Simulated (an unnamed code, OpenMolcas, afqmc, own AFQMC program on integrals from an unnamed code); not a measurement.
# What PBE and CCSD(T) cost for SiH3

SiH3 has 4 atoms, and is taken here with a charge of +1 and with spin multiplicity 3, which need not be its ground state. A run at the CCSD(T)/def2-QZVPP level (160 basis functions) took 8.5 s in the unnamed code, on 4 threads of an Arm Neoverse N1.

Neighbour distances: Si–H 1.49 to 1.69 Å. The geometry need not be a minimum. Single points, computed with the unnamed code.

| Method | Basis | Energy (hartree) | Correlation energy (hartree) | Wall time | Hardware | Notes |
| --- | --- | --- | --- | --- | --- | --- |
| PBE | aug-cc-pVDZ (54 functions) | −290.66553 | – | 0.82 s | 1 thread, AMD EPYC 7R13 (Zen 3) | unrestricted |
| r²SCAN | aug-cc-pVDZ (54 functions) | −290.79453 | – | 1.6 s | 1 thread, AMD EPYC 7R13 (Zen 3) | unrestricted |
| HF | aug-cc-pVDZ (54 functions) | −290.24769 | – | 0.21 s | 1 thread, AMD EPYC 7R13 (Zen 3) | unrestricted |
| B3LYP | aug-cc-pVDZ (54 functions) | −290.84087 | – | 1.0 s | 1 thread, AMD EPYC 7R13 (Zen 3) | unrestricted |
| PBE0 | aug-cc-pVDZ (54 functions) | −290.69558 | – | 0.88 s | 1 thread, AMD EPYC 7R13 (Zen 3) | unrestricted |
| ωB97M-V | aug-cc-pVDZ (54 functions) | −290.77950 | – | 3.0 s | 1 thread, AMD EPYC 7R13 (Zen 3) | unrestricted |
| B2PLYP | aug-cc-pVDZ (54 functions) | −290.68734 | – | 1.1 s | 1 thread, AMD EPYC 7R13 (Zen 3) | 5 frozen orbitals; unrestricted |
| RPA@PBE | aug-cc-pVDZ (54 functions) | −290.42769 | −0.19230 | 1.0 s | 1 thread, AMD EPYC 7R13 (Zen 3) | 5 frozen orbitals; unrestricted |
| MRCISD+Q(4,8) | cc-pVDZ (33 functions) | −290.34863 | – | 2.8 s | 1 thread, AMD EPYC 7R43 (Zen 3) | frozen core; restricted open-shell |
| CCSD(T) | aug-cc-pVDZ (54 functions) | −290.35253 | −0.10484 | 0.97 s | 1 thread, AMD EPYC 7R13 (Zen 3) | 5 frozen orbitals; unrestricted |
| CCSD(T) | def2-QZVPP (160 functions) | −290.38951 | −0.12370 | 8.5 s | 4 threads, Arm Neoverse N1 | 5 frozen orbitals; unrestricted |
| CCSDT | cc-pVDZ (33 functions) | −290.34851 | −0.10260 | 1.3 s | 1 thread, Arm Neoverse V2 | 5 frozen orbitals; unrestricted |
| CCSDT(Q) | aug-cc-pVDZ (54 functions) | −290.35331 | −0.10562 | 14 s | 1 thread, AMD EPYC 7R13 (Zen 3) | 5 frozen orbitals; unrestricted |
| CCSDTQ | cc-pVDZ (33 functions) | −290.34856 | −0.10265 | 12 s | 1 × NVIDIA H100 + 1 thread, AMD EPYC 7R13 (Zen 3) | 5 frozen orbitals; unrestricted |
| full CI | aug-cc-pVDZ (54 functions) | −290.35330 | – | 32 s | 1 × NVIDIA H100 + 2 threads, AMD EPYC 7R13 (Zen 3) | 5 frozen orbitals; restricted open-shell |

No ratio to PBE/aug-cc-pVDZ is drawn for the higher levels, because of different hardware or settings or searches for a lower state. CCSDT(Q)/aug-cc-pVDZ lies 0.78 millihartree below CCSD(T)/aug-cc-pVDZ.

Another geometry was used too. Neighbour distances: Si–H 1.49 Å. Single points, run with the unnamed code.

| Method | Basis | Energy (hartree) | Correlation energy (hartree) | Wall time | Hardware | Notes |
| --- | --- | --- | --- | --- | --- | --- |
| PBE | def2-QZVPP (160 functions) | −290.63250 | – | 7.0 s | 1 × NVIDIA H100 + 2 threads, AMD EPYC 7R13 (Zen 3) | unrestricted |
| B97M-V | def2-QZVPP (160 functions) | −290.70247 | – | 17 s | 1 × NVIDIA H100 + 2 threads, AMD EPYC 7R13 (Zen 3) | unrestricted |
| PBE0 | def2-QZVPP (160 functions) | −290.65735 | – | 10 s | 1 × NVIDIA H100 + 2 threads, AMD EPYC 7R13 (Zen 3) | unrestricted |
| B2PLYP | def2-QZVPP (160 functions) | −290.65692 | – | 7.0 s | 1 × NVIDIA H100 + 2 threads, AMD EPYC 7R13 (Zen 3) | 5 frozen orbitals; unrestricted |
| MP2 | 6-31G (19 functions) | −290.16596 | −0.04427 | 0.33 s | 1 thread, Arm Neoverse V1 | no frozen orbitals; restricted open-shell |

No ratio to PBE/def2-QZVPP is drawn for the higher levels, because of different hardware or settings or searches for a lower state.

Neighbour distances: Si–H 1.49 to 1.69 Å. The geometry need not be a minimum. Single points, run with afqmc (an in-house AFQMC program). Settings: cc-pVDZ (33 functions); unrestricted; 6 correlated electrons; integrals made beforehand.

| Method | Energy (hartree) | Hardware | Notes |
| --- | --- | --- | --- |
| AFQMC/HF | −290.34790 | 1 thread, Arm Neoverse V2 | phaseless, with the HF trial state; statistical error 0.82 millihartree |
| AFQMC/HF | −290.34794 | 1 × NVIDIA H100 + 2 threads, AMD EPYC 7R13 (Zen 3) | phaseless, with the HF trial state; statistical error 0.46 millihartree |

Another geometry was used too. Neighbour distances: Si–H 1.47 Å. Single points, run with OpenMolcas 26.06. Settings: 6-31G (19 functions). Each run used 1 thread of an Arm Neoverse V2.

| Method | Energy (hartree) | Notes |
| --- | --- | --- |
| PBE | −290.54580 | unrestricted |
| r²SCAN | −290.66909 | unrestricted |
| HF | −290.09702 | unrestricted |
| PBE0 | −290.56801 | unrestricted |
| CCSD(T) | −290.16110 | 5 frozen orbitals; restricted open-shell |

The CCSD(T)/def2-QZVPP run was launched with `dft run in.yaml --threads 4 --pin off --events-out ev --progress --plain --max-ram 9574MiB`.

Times are wall-clock times, each measured once on a host shared with other jobs, which makes it rough. Other jobs may have used the GPU too. The unnamed code was a development build of December 2026, and later builds may differ in speed. Unless noted, its times include a search for a lower state from other starts. Results belong to these settings; their convergence is not shown here.
